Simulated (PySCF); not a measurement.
# C8H8Cl2La at 4 levels of theory: results, times and hardware

C8H8Cl2La has 19 atoms, and is taken here with a charge of −1 and with spin multiplicity 1. A run at the TPSSh level (221 basis functions) took 32 s in PySCF, on 4 threads of an AMD EPYC 7R13 (Zen 3), building on an earlier run. Every run below took under a minute.

Neighbour distances: La–Cl 2.73 Å, La–C 2.75 to 2.81 Å, C–C 1.42 Å, C–H 1.10 Å. Single points with forces, computed with PySCF 2.14.0. Settings: La lcecp-1-SVP with ECP46, C def2-SVP, H def2-SVP, Cl def2-SVP (221 functions); density fitting; started from an earlier run. Each one ran with 4 threads of an AMD EPYC 7R13 (Zen 3).

| Method | Energy (hartree) | HOMO–LUMO gap (eV) | Wall time |
| --- | --- | --- | --- |
| BP86 | −1261.56878 | 3.24 | 23 s |
| revPBE | −1261.20112 | 3.27 | 21 s |
| M06-L | −1261.38967 | 3.60 | 34 s |
| TPSSh | −1261.49222 | 3.96 | 32 s |

No ratio to BP86 is drawn for M06-L or TPSSh, because of a start from an earlier run.

The TPSSh run was launched with `OMP_NUM_THREADS=4 python run.py`.

Times are wall-clock times, each measured once on a shared host, where other jobs can slow it. Results belong to these settings; their convergence is not shown here.
